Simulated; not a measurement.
What HF and r²SCAN cost for B2SiNH3

B2SiNH3 (SMILES B1N2B[SiH]12) has 7 atoms, and is taken here as neutral and with spin multiplicity 1. A run at the r²SCAN-D4/def2-SVP level (75 basis functions) needed 2.0 s, on 1 thread of an Arm Neoverse V1.

Neighbour distances include: Si–N 2.20 Å, B–Si 1.96 Å, B–N 1.37 Å, Si–H 1.49 Å. Single points, computed with an electronic-structure code. Each run used 1 thread of an Arm Neoverse V1.

Method     Basis                    Energy (hartree)  Wall time  Notes
r²SCAN-D4  def2-SVP (75 functions)  −395.44566        2.0 s      no search from other starts
HF         STO-3G (27 functions)    −389.77851        0.16 s

No ratio is drawn from the two times, since the runs differ in settings.

The r²SCAN-D4/def2-SVP run was launched with:
    dft run input.yaml --threads 1 --pin off --max-ram 2610MiB --events-out events.jsonl --progress --plain --runs-dir runs

Times are wall-clock times, each measured once on a host shared with other jobs, which makes it rough. The program was a development build of December 2026, and later builds may differ in speed. Unless noted, its times include a search for a lower state from other starts. The results hold for the settings shown, and need not be converged.
